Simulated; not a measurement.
What PBE and B3LYP cost for C7

C7 (SMILES C1=C=C=C=C=C=C=1) has 7 atoms, and is taken here as neutral and with spin multiplicity 1. A geometry optimisation at the B3LYP/cc-pVTZ level (210 basis functions) finished in 78 s, on 4 threads of an Arm Neoverse V1. Every run below took under five minutes.

Neighbour distances at the start: C–C 1.28 to 1.32 Å. Geometry optimisations, run with an electronic-structure code. Settings: cc-pVTZ (210 functions). Each one ran with 4 threads of an Arm Neoverse V1.

Method   Energy (hartree)  Dipole (D)  Wall time
PBE      −266.10065        0.31        59 s
B3LYP    −266.41251        0.83        78 s
ωB97X-V  −266.31414        0.61        3.5 min

No ratio to PBE is drawn for B3LYP or ωB97X-V, because of possibly different numbers of steps.

The B3LYP run was launched with:
    dft run input.yaml --threads 4 --pin off --max-ram 6144MiB --backend cpu --events-out ev --progress --plain --runs-dir out

Times are wall-clock times, each measured once on a host shared with other jobs, which makes it rough. The program was a development build of December 2026, and later builds may differ in speed. Unless noted, its times include a search for a lower state from other starts. The results hold for the settings shown, and need not be converged.
